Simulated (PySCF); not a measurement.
# What WP04 and PBE0 cost for C8H7FO2

C8H7FO2 (SMILES O=C(O)Cc1ccccc1F) has 18 atoms, and is taken here as neutral and with spin multiplicity 1. An NMR calculation at the PBE0/pcSseg-1 level (222 basis functions) needed 35 s in PySCF, on 2 threads of an Intel Xeon Platinum 8488C (Sapphire Rapids).

Neighbour distances include: C–F 1.33 Å, C–O 1.20 to 1.34 Å, C–C 1.39 to 1.51 Å, O–H 0.97 Å. NMR calculations, computed with PySCF 2.14.0 (with in-house routines). Settings: density fitting. Hardware for each run: 2 threads of an Intel Xeon Platinum 8488C (Sapphire Rapids).

| Method | Basis | Mean C shielding (ppm) | Mean H shielding (ppm) | HOMO–LUMO gap (eV) | Wall time | Notes |
| --- | --- | --- | --- | --- | --- | --- |
| PBE0 | pcSseg-1 (222 functions) | 56.1 | 25.30 | 6.65 | 35 s | also field gradients and fields on a grid |
| WP04 | pcSseg-2 (494 functions) | 39.2 | 25.69 | 5.65 | 2.1 min |  |

No ratio is drawn from the two times, since the runs differ in settings.

Each time is the wall time of a single run on a shared host, where other jobs can slow it. Results belong to these settings; their convergence is not shown here.
